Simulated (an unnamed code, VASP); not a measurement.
# Timings for Na2Pt: PBE and r²SCAN

The system is a crystal of composition Na2Pt. A run at the r²SCAN level (3 atoms, 6×6×6 k mesh) finished in 85 s in VASP, with 1 MPI rank on an AMD EPYC (Zen 5).

Starting cell: 3 atoms, space group Fm-3m, edges of 4.821 Å, angles of 60°, 26.41 Å³ per atom. Relaxation of cell and atoms, run with the unnamed code. Settings: plane waves to 420 eV with PAW; an 8×8×8 k mesh; no spin polarisation; PBE. Result: relaxed volume 26.57 Å³/atom, gap 0.62 eV.

Another cell: 3 atoms, space group Fm-3m, edges of 4.760 Å, angles of 60°, 25.43 Å³ per atom. Single point with fields on a grid, computed with VASP 6.6.1. Settings: plane waves to 550 eV with PAW (Na_pv, Pt); a 6×6×6 k mesh; no spin polarisation. r²SCAN took 85 s with 1 MPI rank on an AMD EPYC (Zen 5). Result: gap 0.83 eV, pressure −0.2 GPa.

The time of r²SCAN includes a first step with PBE, which took 19 s.

Each step of the r²SCAN run was launched with `mpirun -np 1 vasp_std > vasp.out`.

Each time is the wall time of a single run on a shared host, where other jobs can slow it. The unnamed code was a development build of December 2026. Gaps are read on the k mesh, which can miss the band edges. The results hold for the settings shown, and need not be converged.
